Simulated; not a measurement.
# The cost of calculations on Ga27As26

The system is a supercell of composition Ga27As26 with a charge of +2 per cell. A run at the r²SCAN level (53 atoms, 2×2×2 shifted k mesh) finished in 24 s, on one NVIDIA H100 GPU and 2 threads of an AMD EPYC 7R13 (Zen 3).

Cell: 53 atoms, edges of 12.020 Å, angles of 60°, 23.17 Å³ per atom. Single points with forces, computed with an electronic-structure code. Settings: spin-polarised; total moment held. Each run used one NVIDIA H100 GPU and 2 threads of an AMD EPYC 7R13 (Zen 3).

| Method | Basis | k mesh | Gap (eV) | Largest force (eV/Å) | Net moment (μB) | Wall time | Notes |
| --- | --- | --- | --- | --- | --- | --- | --- |
| PBE | PAW, 420 eV | 1×1×1 | 0.01 | 0.654 | 1.00 | 19 s | started from an earlier run |
| r²SCAN | PAW, 500 eV | 2×2×2 shifted | none | 0.346 | 1.00 | 24 s |  |

No cost ratio is given, since the runs differ in settings.

Each time is the wall time of a single run on a host shared with other jobs, which makes it rough. Other jobs may have used the GPU too. The program was a development build of December 2026, and later builds may differ in speed. With spin, its times can include a search for a lower state. Gaps lie between the cell's highest filled and lowest empty level on the k mesh. Results belong to these settings; their convergence is not shown here.
